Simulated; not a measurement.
# Timings for C3H3GaMg: PBE0, CCSD(T) and more

C3H3GaMg has 8 atoms, and is taken here as neutral and with spin multiplicity 1. A run at the CCSD(T)/def2-SVP level (107 basis functions) finished in 16 s, on 2 threads of an Arm Neoverse V1.

Neighbour distances: Mg–Ga 3.28 Å, Ga–C 2.17 to 2.43 Å, C–C 1.30 to 1.35 Å, C–H 1.10 Å. Single points, run with an electronic-structure code. Hardware for each run: 2 threads of an Arm Neoverse V1.
- PBE0 (def2-TZVPD, 227 functions; also forces): 10 s; energy −2240.51692 hartree, HOMO–LUMO gap 3.53 eV, dipole 0.61 D
- MP2 (def2-TZVPP, 215 functions; 13 frozen orbitals): 7.8 s; energy −2239.04488 hartree, correlation energy −0.87971 hartree
- CCSD(T) (def2-SVP, 107 functions; 13 frozen orbitals): 16 s; energy −2238.39674 hartree, correlation energy −0.68269 hartree

No ratio to PBE0/def2-TZVPD is drawn for MP2/def2-TZVPP or CCSD(T)/def2-SVP, since the runs differ in settings.

The CCSD(T)/def2-SVP run was launched with `dft run input.yaml --threads 2 --pin off --max-ram 4350MiB --events-out events.jsonl --progress --plain --runs-dir runs`.

Times are wall-clock times, each measured once on a shared host, where other jobs can slow it. The times of the program are those of a development build of December 2026. Unless noted, its times include a search for a lower state from other starts. Results belong to these settings; their convergence is not shown here.
